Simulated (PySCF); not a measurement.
# How long does B3LYP take for Ir2?

Ir2 has 2 atoms, and is taken here with a charge of −1 and with spin multiplicity 4, which need not be its ground state. A run at the B3LYP level (64 basis functions) needed 2.2 s in PySCF, on 2 threads of an Arm Neoverse V1, building on an earlier run.

Neighbour distances: Ir–Ir 2.26 Å. Single points with forces, run with PySCF 2.14.0. Settings: Ir def2-SVP with ECP60 (64 functions); unrestricted; density fitting; started from an earlier run. Each one ran with 2 threads of an Arm Neoverse V1.

| Method | Energy (hartree) | Wall time |
| --- | --- | --- |
| PBE | −208.75016 | 2.2 s |
| HF | −206.75833 | 1.4 s |
| B3LYP | −208.70699 | 2.2 s |
| PBE0 | −208.58678 | 8.8 s |

No ratio to PBE is drawn for B3LYP or PBE0, because of a start from an earlier run. The highest filled level lies above zero in at least one run, where the extra charge is then held only by the finite basis. ⟨S²⟩ of the unrestricted determinant reaches 4.01, against 3.75 for a pure spin state.

The B3LYP run was launched with `OMP_NUM_THREADS=2 python run.py`.

Times are wall-clock times, each measured once on a shared host, where other jobs can slow it. The results hold for the settings shown, and need not be converged.
